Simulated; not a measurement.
Timings for In20P20: PBE, HSE06 and more

The system is a slab of composition In20P20. A run at the HSE06-D3(BJ) level (40 atoms, 2×2×1 k mesh) took 82 s, on one NVIDIA H100 GPU and 2 threads of an AMD EPYC 7R13 (Zen 3).

Cell: 40 atoms, edges of 8.300, 11.738 and 23.800 Å, angles of 90°. Single points, computed with an electronic-structure code. Settings: a 2×2×1 k mesh; no spin polarisation.

Method        Basis        Gap (eV)  Largest force (eV/Å)  Wall time  Hardware                                            Notes
PBE           PAW, 420 eV  0.67      1.330                 11 s       4 threads, AMD EPYC 9R45 (Zen 5)                    also forces
RPBE          PAW, 420 eV  0.75      1.447                 12 s       4 threads, AMD EPYC 9R45 (Zen 5)                    also forces
r²SCAN        PAW, 500 eV  0.91      1.385                 39 s       4 threads, AMD EPYC 9R45 (Zen 5)                    also forces
HSE06-D3(BJ)  PAW, 420 eV  1.32      –                     82 s       1 × NVIDIA H100 + 2 threads, AMD EPYC 7R13 (Zen 3)

No ratio to PBE is drawn for r²SCAN or HSE06-D3(BJ), since the runs differ in hardware or settings. From PBE to HSE06-D3(BJ) the gap goes from 0.67 to 1.32 eV. The forces show that the atoms are well away from equilibrium.

The r²SCAN run was launched with:
    dft run input.yaml --threads 4 --pin off --max-ram 8192MiB --backend cpu --events-out ev --progress --plain --runs-dir out

Each time is the wall time of a single run on a shared host, where other jobs can slow it. Other jobs may have used the GPU too. The times of the program are those of a development build of December 2026. Gaps lie between the cell's highest filled and lowest empty level on the k mesh. The results hold for the settings shown, and need not be converged.
